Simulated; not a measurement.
# What PBE and RPA@PBE cost for C8H19B

C8H19B has 28 atoms, and is taken here as neutral and with spin multiplicity 1. A run at the RPA@PBE/def2-SVP level (221 basis functions) finished in 7.0 s, on 4 threads of an AMD EPYC 7B13 (Zen 3), building on an earlier run. Every run below took under ten seconds.

Neighbour distances: C–C 1.53 to 1.55 Å, B–C 1.58 to 1.59 Å, C–H 1.10 to 1.11 Å. Single points, computed with an electronic-structure code. Settings: no search from other starts. Hardware for each run: 4 threads of an AMD EPYC 7B13 (Zen 3).

| Method | Basis | Energy (hartree) | Correlation energy (hartree) | HOMO–LUMO gap (eV) | Wall time | Notes |
| --- | --- | --- | --- | --- | --- | --- |
| PBE-D4 | def2-SVP (221 functions) | −340.42018 | – | 5.04 | 2.5 s | started from an earlier run |
| r²SCAN-D4 | def2-TZVP (393 functions) | −341.05480 | – | 5.58 | 9.0 s | started from an earlier run |
| HF | 6-31G (119 functions) | −338.56248 | – | 14.63 | 1.1 s |  |
| B3LYP-D4 | 6-31G (119 functions) | −341.12298 | – | 7.11 | 2.2 s |  |
| HSE06-D4 | def2-TZVP (393 functions) | −340.83336 | – | 6.50 | 9.5 s | started from an earlier run |
| PBE0-D4 | def2-SVP (221 functions) | −340.50234 | – | 7.39 | 4.0 s | started from an earlier run |
| MP2 | def2-SVP (221 functions) | −339.70710 | −1.24804 | – | 3.7 s | 9 frozen orbitals; started from an earlier run |
| RPA@PBE | def2-SVP (221 functions) | −340.51331 | −2.11557 | – | 7.0 s | 9 frozen orbitals; started from an earlier run |

At the same numerical settings on the same kind of machine, B3LYP-D4/6-31G took about 1.9 times as long as HF/6-31G. No ratio to HF/6-31G is drawn for the other higher levels, since the runs differ in settings.

The RPA@PBE/def2-SVP run was launched with `dft run in.yaml --threads 4 --pin off --events-out ev --progress --plain --max-ram 6963MiB`.

Times are wall-clock times, each measured once on a shared host, where other jobs can slow it. The times of the program are those of a development build of December 2026. The results hold for the settings shown, and need not be converged.
